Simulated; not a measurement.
Timings for C2H8Mg2: PBE, PBE0 and more

C2H8Mg2 has 12 atoms, and is taken here with a charge of +1 and with spin multiplicity 2. A run at the PBE0-D4/def2-TZVP level (174 basis functions) took 13 s, on 4 threads of an Intel Xeon at 2.5 GHz, building on an earlier run. Every run below took under a minute.

Neighbour distances: Mg–Mg 2.74 Å, Mg–C 2.25 to 2.26 Å, Mg–H 1.70 Å, C–H 1.11 Å. Single points, run with an electronic-structure code. Settings: def2-TZVP (174 functions); unrestricted; no search from other starts; started from an earlier run. Each run used 4 threads of an Intel Xeon at 2.5 GHz.

Method     Energy (hartree)  Wall time
PBE-D4     −480.49458        6.5 s
r²SCAN-D4  −480.75741        19 s
PBE0-D4    −480.53617        13 s

No ratio to PBE-D4 is drawn for r²SCAN-D4 or PBE0-D4, because of a start from an earlier run.

The PBE0-D4 run was launched with:
    dft run in.yaml --threads 4 --pin off --events-out ev --progress --plain --max-ram 3916MiB

Each time is the wall time of a single run on a host shared with other jobs, which makes it rough. The times of the program are those of a development build of December 2026. Results belong to these settings; their convergence is not shown here.
